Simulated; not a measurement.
# CH6BO: results and run times by method

CH6BO has 9 atoms, and is taken here as neutral and with spin multiplicity 2. A run at the B3LYP/cc-pVTZ level (174 basis functions) finished in 4.7 s, on 4 threads of an AMD EPYC 7571. Every run below took under ten seconds.

Neighbour distances: C–O 1.38 Å, B–O 1.51 Å, C–H 1.11 to 1.12 Å, B–H 1.24 to 1.26 Å. Single points, run with an electronic-structure code. Each run used 4 threads of an AMD EPYC 7571.

| Method | Basis | Energy (hartree) | Wall time | Notes |
| --- | --- | --- | --- | --- |
| PBE-D4 | def2-TZVPD (168 functions) | −141.58289 | 4.4 s | unrestricted; no search from other starts; started from an earlier run |
| r²SCAN-D4 | def2-TZVPD (168 functions) | −141.67961 | 6.0 s | unrestricted; no search from other starts; started from an earlier run |
| B3LYP | cc-pVTZ (174 functions) | −141.76749 | 4.7 s | restricted open-shell |
| PBE0-D4 | def2-TZVPD (168 functions) | −141.58858 | 4.3 s | unrestricted; no search from other starts; started from an earlier run |

No ratio to PBE-D4/def2-TZVPD is drawn for r²SCAN-D4/def2-TZVPD, B3LYP/cc-pVTZ or PBE0-D4/def2-TZVPD, because of different settings or a start from an earlier run.

The B3LYP/cc-pVTZ run was launched with `dft run in.yaml --threads 4 --pin off --events-out ev --progress --plain --max-ram 3916MiB`.

Times are wall-clock times, each measured once on a shared host, where other jobs can slow it. The times of the program are those of a development build of December 2026. Unless noted, its times include a search for a lower state from other starts. The results hold for the settings shown, and need not be converged.
